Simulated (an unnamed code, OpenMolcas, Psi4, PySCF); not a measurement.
# How long does CCSD(T) take for CH2N2?

CH2N2 (SMILES N=C=N) has 5 atoms, and is taken here as neutral and with spin multiplicity 3, which need not be its ground state. A run at the CCSD(T)/def2-TZVP level (105 basis functions) needed 2.0 min in the unnamed code, on 1 thread of an Arm Neoverse V2.

Neighbour distances: C–N 1.22 Å, N–H 1.01 Å. Single points, run with the unnamed code. Settings: unrestricted.

| Method | Basis | Energy (hartree) | Correlation energy (hartree) | Wall time | Hardware | Notes |
| --- | --- | --- | --- | --- | --- | --- |
| PBE | def2-TZVP (105 functions) | −148.46056 | – | 24 s | 1 thread, Arm Neoverse V2 |  |
| SVWN5 | def2-TZVP (105 functions) | −147.38870 | – | 11 s | 1 thread, Arm Neoverse V2 |  |
| r²SCAN | def2-TZVP (105 functions) | −148.54983 | – | 56 s | 1 thread, Arm Neoverse V2 |  |
| HF | def2-TZVP (105 functions) | −147.75952 | – | 17 s | 1 thread, Arm Neoverse V2 |  |
| B3LYP | def2-TZVP (105 functions) | −148.63338 | – | 16 s | 1 thread, Arm Neoverse V2 |  |
| HSE06 | def2-TZVP (105 functions) | −148.44832 | – | 21 s | 1 thread, Arm Neoverse V2 |  |
| ωB97M-V | def2-TZVP (105 functions) | −148.56758 | – | 2.2 min | 1 thread, Arm Neoverse V2 |  |
| PBE-QIDH | def2-TZVP (105 functions) | −148.41405 | – | 1.8 min | 1 thread, Arm Neoverse V2 | 3 frozen orbitals |
| MP2 | def2-TZVP (105 functions) | −148.26190 | −0.50239 | 21 s | 1 thread, Arm Neoverse V2 | 3 frozen orbitals |
| RPA@PBE | def2-TZVP (105 functions) | −148.54899 | −0.83300 | 49 s | 1 thread, Arm Neoverse V2 | 3 frozen orbitals |
| CCSD(T) | def2-TZVP (105 functions) | −148.30932 | −0.54980 | 2.0 min | 1 thread, Arm Neoverse V2 | 3 frozen orbitals |
| full CI | STO-3G (17 functions) | −145.93485 | – | 2.2 min | 1 thread, Arm Neoverse V1 | 3 frozen orbitals |

No ratio to PBE/def2-TZVP is drawn for the higher levels, because of different hardware or settings or searches for a lower state. MP2/def2-TZVP gives 91 % of the correlation energy of CCSD(T)/def2-TZVP.

The geometry is the same as above. Single points, run with Psi4 1.11. Settings: def2-TZVP (105 functions); unrestricted.

| Method | Energy (hartree) | Correlation energy (hartree) | Dipole (D) | Notes |
| --- | --- | --- | --- | --- |
| PBE | −148.46056 | – | 0.97 |  |
| r²SCAN | −148.54982 | – | 1.68 |  |
| HF | −147.75923 | – | 1.07 |  |
| ωB97M-V | −148.56758 | – | 1.10 |  |
| DSD-PBEP86 | −148.35750 | – | – | 3 frozen orbitals; density fitting for correlation |
| MP2 | −148.25989 | −0.50066 | – | 3 frozen orbitals |
| MP3 | −148.27687 | −0.51764 | – | 3 frozen orbitals |
| CCSD | −148.28410 | −0.52487 | – | 3 frozen orbitals |

MP2 gives 95 % of the correlation energy of CCSD.

The geometry is the same as above. Single points, run with PySCF 2.14.0. Settings: def2-TZVP (105 functions); unrestricted. Each run used 1 thread of an Arm Neoverse V2.

| Method | Energy (hartree) | Correlation energy (hartree) | Dipole (D) | Notes |
| --- | --- | --- | --- | --- |
| PBE | −148.46056 | – | 0.97 |  |
| r²SCAN | −148.54931 | – | 1.04 |  |
| PBE0 | −148.45565 | – | 1.08 |  |
| B2PLYP | −148.50400 | – | – | 3 frozen orbitals |
| CCSD(T) | −148.30893 | −0.54970 | – | 3 frozen orbitals |

The geometry is the same as above. Single points, computed with OpenMolcas 26.06. Settings: def2-TZVP (105 functions); unrestricted. Each run used 1 thread of an Arm Neoverse V2.

| Method | Energy (hartree) | Dipole (D) |
| --- | --- | --- |
| PBE | −148.46056 | 0.97 |
| r²SCAN | −148.54931 | 1.04 |
| HF | −147.75923 | 1.07 |
| PBE0 | −148.45565 | 1.08 |

The CCSD(T)/def2-TZVP (unnamed code) run was launched with `dft run in.yaml --threads 1 --pin off --max-ram 3480MiB --events-out events.jsonl --progress --plain --runs-dir runs`.

Each time is the wall time of a single run on a host shared with other jobs, which makes it rough. The times of the unnamed code are those of a development build of December 2026. Unless noted, its times include a search for a lower state from other starts. Results belong to these settings; their convergence is not shown here.
